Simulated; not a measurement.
What BLYP and CCSD(T) cost for AlPH3F

AlPH3F (SMILES [F][AlH][PH2]) has 6 atoms, and is taken here as neutral and with spin multiplicity 1. A run at the CCSD(T)/def2-TZVPP level (157 basis functions) finished in 9.5 s, on 2 threads of an Intel Xeon at 2.6 GHz.

Neighbour distances: Al–P 2.31 Å, Al–F 1.65 Å, P–H 1.42 Å, Al–H 1.58 Å. Single points, computed with an electronic-structure code. Hardware for each run: 2 threads of an Intel Xeon at 2.6 GHz.

Method     Basis                       Energy (hartree)  Correlation energy (hartree)  HOMO–LUMO gap (eV)  Dipole (D)  Wall time  Notes
BLYP-D4    def2-TZVPP (157 functions)  −685.57014        –                             4.45                –           1.2 s
revPBE-D4  def2-TZVPP (157 functions)  −685.42668        –                             4.56                –           1.1 s
B97M-V     def2-TZVPP (157 functions)  −685.39237        –                             4.98                –           4.2 s
r²SCAN-D4  def2-TZVPP (157 functions)  −685.47589        –                             5.05                1.32        2.4 s      also forces
HSE06-D4   def2-TZVPP (157 functions)  −685.21314        –                             5.59                –           1.7 s
LC-ωPBE    def2-TZVPP (157 functions)  −685.32949        –                             10.94               –           1.5 s
PBE0-D4    def2-TZVPP (157 functions)  −685.23074        –                             6.35                –           1.4 s
B2PLYP     def2-TZVPP (157 functions)  −685.27678        –                             –                   –           2.5 s      11 frozen orbitals
MP2        def2-QZVPP (287 functions)  −684.54170        −0.53103                      –                   –           6.5 s      11 frozen orbitals
RPA@PBE    def2-TZVPP (157 functions)  −684.76760        −0.82122                      –                   –           2.1 s      11 frozen orbitals
CCSD(T)    def2-TZVPP (157 functions)  −684.52521        −0.53677                      –                   –           9.5 s      11 frozen orbitals

At the same numerical settings on the same kind of machine, B2PLYP/def2-TZVPP took about 2.1 times as long as BLYP-D4/def2-TZVPP, RPA@PBE/def2-TZVPP about 1.8 times and CCSD(T)/def2-TZVPP about 7.9 times. No ratio to BLYP-D4/def2-TZVPP is drawn for r²SCAN-D4/def2-TZVPP or MP2/def2-QZVPP, since the runs differ in settings.

The CCSD(T)/def2-TZVPP run was launched with:
    dft run in.yaml --threads 2 --pin off --events-out ev --progress --plain --max-ram 4352MiB

Each time is the wall time of a single run on a shared host, where other jobs can slow it. The program was a development build of December 2026, and later builds may differ in speed. Unless noted, its times include a search for a lower state from other starts. Results belong to these settings; their convergence is not shown here.
